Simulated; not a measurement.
# YP: results and run times by method

The system is a crystal of composition YP. A run at the HSE06 level (4 atoms, 6×6×4 k mesh) needed 1.8 min, on 2 threads of an Arm Neoverse V2. Every run below took under five minutes.

Cell: 4 atoms, space group P6_3/mmc, edges of 4.796, 4.796 and 5.623 Å, angles of 90°, 90° and 120°, 28.00 Å³ per atom. Single points with forces and stress, run with an electronic-structure code. Settings: a 6×6×4 k mesh; no spin polarisation. Each run used 2 threads of an Arm Neoverse V2.

| Method | Basis | Gap (eV) | Pressure (GPa) | Wall time | Notes |
| --- | --- | --- | --- | --- | --- |
| PBE | PAW, 420 eV | none | −0.1 | 3.3 s | also bands on a path |
| r²SCAN | PAW, 500 eV | none | 0.0 | 4.6 s | also bands on a path |
| HSE06 | PAW, 420 eV | 0.14 | −0.3 | 1.8 min | also bands on a path |
| PBE0 | PAW, 420 eV | 0.72 | −0.4 | 49 s |  |

No ratio to PBE is drawn for r²SCAN, HSE06 or PBE0, since the runs differ in settings. HSE06 gives a gap of 0.14 eV where PBE gives none.

The starting cell is the same as above. Relaxation of cell and atoms, computed with an electronic-structure code. Further output: fields on a grid. Settings: plane waves to 420 eV with PAW; a 6×6×4 k mesh; no spin polarisation. HSE06 took 2.6 min on 2 threads of an Arm Neoverse V2. Result: relaxed volume 27.88 Å³/atom, gap 0.12 eV.

Starting cell: 4 atoms, space group P6_3/mmc, edges of 4.797, 4.797 and 5.612 Å, angles of 90°, 90° and 120°, 27.96 Å³ per atom. Relaxations of cell and atoms, run with an electronic-structure code. Settings: a 6×6×4 k mesh; no spin polarisation. Each one ran with 2 threads of an Arm Neoverse V2.

| Method | Basis | Relaxed volume (Å³/atom) | Gap (eV) | Wall time |
| --- | --- | --- | --- | --- |
| PBEsol | PAW, 420 eV | 27.07 | none | 5.5 s |
| r²SCAN | PAW, 500 eV | 28.00 | none | 13 s |

No ratio is drawn from the two times, since the runs differ in settings.

The HSE06 (single point) run was launched with `dft run input.yaml --threads 2 --pin off --max-ram 2211MiB --backend cpu --events-out ev --progress --plain --runs-dir out`.

Times are wall-clock times, each measured once on a shared host, where other jobs can slow it. The program was a development build of December 2026, and later builds may differ in speed. Gaps are read on the k mesh, which can miss the band edges. The results hold for the settings shown, and need not be converged.
